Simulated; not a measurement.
# How long does CCSD(T) take for C3H9FHf?

C3H9FHf has 14 atoms, and is taken here as neutral and with spin multiplicity 3, which need not be its ground state. A run at the CCSD(T)/def2-SVP level (133 basis functions) took 3.9 min, on 2 threads of an Arm Neoverse V1. Every run below took under five minutes.

Neighbour distances: Hf–F 1.93 Å, Hf–C 2.21 to 3.12 Å, C–H 1.09 to 1.11 Å. Single points, computed with an electronic-structure code. Settings: unrestricted; core potential. Hardware for each run: 2 threads of an Arm Neoverse V1.
- MP2 (def2-TZVPP, 306 functions; 4 frozen orbitals): 33 s; energy −266.93310 hartree, correlation energy −1.07950 hartree
- CCSD(T) (def2-SVP, 133 functions; 4 frozen orbitals): 3.9 min; energy −266.47491 hartree, correlation energy −0.89992 hartree

No ratio is drawn from the two times, since the runs differ in settings.

Another geometry was used too. Neighbour distances: Hf–F 1.92 Å, Hf–C 2.21 Å, C–H 1.10 to 1.11 Å. Single point, computed with an electronic-structure code. Settings: def2-SVPD (190 functions); unrestricted; core potential. PBE0 took 2.4 min on 2 threads of an Arm Neoverse V1. Result: energy −267.08125 hartree.

The CCSD(T)/def2-SVP run was launched with `dft run input.yaml --threads 2 --pin off --max-ram 6090MiB --events-out events.jsonl --progress --plain --runs-dir runs`.

Each time is the wall time of a single run on a shared host, where other jobs can slow it. The times of the program are those of a development build of December 2026. Unless noted, its times include a search for a lower state from other starts. Results belong to these settings; their convergence is not shown here.
